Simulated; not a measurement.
# What r²SCAN and PBE0 cost for H2O

H2O has 3 atoms, and is taken here as neutral and with spin multiplicity 3, which need not be its ground state. A run at the PBE0-D4/def2-SVPD level (39 basis functions) finished in 0.53 s, on 1 thread of an Arm Neoverse V1. Every run below took under a minute.

No bond of normal length joins O, H and H, which come within 1.54 Å. Single point with forces, computed with an electronic-structure code. Settings: def2-SVPD (39 functions); unrestricted. PBE0-D4 took 0.53 s on 1 thread of an Arm Neoverse V1. Result: energy −76.01679 hartree, dipole 1.91 D.

Another geometry was used too. No bond of normal length joins O, H and H, which come within 1.26 Å. Single point with forces, run with an electronic-structure code. Settings: aug-cc-pVTZ (92 functions); unrestricted. r²SCAN-D4 took 15 s on 1 thread of an Arm Neoverse V2. Result: energy −76.15511 hartree, dipole 0.07 D.

The PBE0-D4/def2-SVPD run was launched with `dft run input.yaml --threads 1 --pin off --max-ram 2560MiB --backend cpu --events-out ev --progress --plain --runs-dir out`.

Times are wall-clock times, each measured once on a shared host, where other jobs can slow it. The program was a development build of December 2026, and later builds may differ in speed. Unless noted, its times include a search for a lower state from other starts. Results belong to these settings; their convergence is not shown here.
